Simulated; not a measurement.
# CH6AlFOSi: results and run times by method

CH6AlFOSi (SMILES C[SiH2][Al]([OH])[F]) has 11 atoms, and is taken here as neutral and with spin multiplicity 1. A run at the r²SCAN-D4/def2-SVP level (108 basis functions) finished in 2.3 s, on 2 threads of an Arm Neoverse V1.

Neighbour distances include: Al–Si 2.41 Å, Al–F 1.67 Å, Al–O 1.65 Å, Si–C 1.91 Å. Single points, computed with an electronic-structure code. Hardware for each run: 2 threads of an Arm Neoverse V1.
- r²SCAN-D4 (def2-SVP, 108 functions; no search from other starts): 2.3 s; energy −748.34554 hartree
- HF (STO-3G, 39 functions): 0.18 s; energy −737.46881 hartree

No cost ratio is given, since the runs differ in settings.

The r²SCAN-D4/def2-SVP run was launched with `dft run input.yaml --threads 2 --pin off --max-ram 4350MiB --events-out events.jsonl --progress --plain --runs-dir runs`.

Each time is the wall time of a single run on a shared host, where other jobs can slow it. The times of the program are those of a development build of December 2026. Unless noted, its times include a search for a lower state from other starts. Results belong to these settings; their convergence is not shown here.
